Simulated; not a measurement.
# CH3AlN2: results and run times by method

CH3AlN2 (SMILES N#C[NH][AlH2]) has 7 atoms, and is taken here as neutral and with spin multiplicity 1. A geometry optimisation at the BHLYP/def2-SVP level (75 basis functions) finished in 34 s, on 1 thread of an Arm Neoverse N1.

Neighbour distances at the start: Al–N 1.81 Å, C–N 1.15 to 1.33 Å, Al–H 1.53 to 1.54 Å, N–H 1.02 Å. Geometry optimisations, run with an electronic-structure code.

| Method | Basis | Energy (hartree) | Dipole (D) | Wall time | Hardware | Notes |
| --- | --- | --- | --- | --- | --- | --- |
| PBE | 6-31G (46 functions) | −391.44378 | 4.43 | 23 s | 1 thread, Arm Neoverse V1 | unrestricted |
| BHLYP | def2-SVP (75 functions) | −391.56524 | 4.55 | 34 s | 1 thread, Arm Neoverse N1 |  |

No ratio is drawn from the two times, since the runs differ in hardware and settings.

The BHLYP/def2-SVP run was launched with `dft run input.yaml --threads 1 --pin off --max-ram 2048MiB --backend cpu --events-out ev --progress --plain --runs-dir out`.

Times are wall-clock times, each measured once on a shared host, where other jobs can slow it. The program was a development build of December 2026, and later builds may differ in speed. Unless noted, its times include a search for a lower state from other starts. Results belong to these settings; their convergence is not shown here.
